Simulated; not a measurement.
# Timings for CH5NSSn: HF and r²SCAN

CH5NSSn (SMILES NC[S][SnH]) has 9 atoms, and is taken here as neutral and with spin multiplicity 1. A run at the r²SCAN-D4/def2-SVP level (97 basis functions) finished in 1.8 s, on 2 threads of an Arm Neoverse V2. Every run below took under ten seconds.

Neighbour distances include: Sn–S 2.41 Å, C–S 1.91 Å, C–N 1.40 Å, Sn–H 1.86 Å. Single points, run with an electronic-structure code. Hardware for each run: 2 threads of an Arm Neoverse V2.
- r²SCAN-D4 (def2-SVP, 97 functions; no search from other starts; core potential): 1.8 s; energy −708.16542 hartree, HOMO–LUMO gap 2.61 eV
- HF (STO-3G, 51 functions): 0.36 s; energy −6450.48219 hartree

No ratio is drawn from the two times, since the runs differ in settings.

The r²SCAN-D4/def2-SVP run was launched with `dft run input.yaml --threads 2 --pin off --max-ram 5220MiB --events-out events.jsonl --progress --plain --runs-dir runs`.

Times are wall-clock times, each measured once on a host shared with other jobs, which makes it rough. The times of the program are those of a development build of December 2026. Unless noted, its times include a search for a lower state from other starts. Results belong to these settings; their convergence is not shown here.
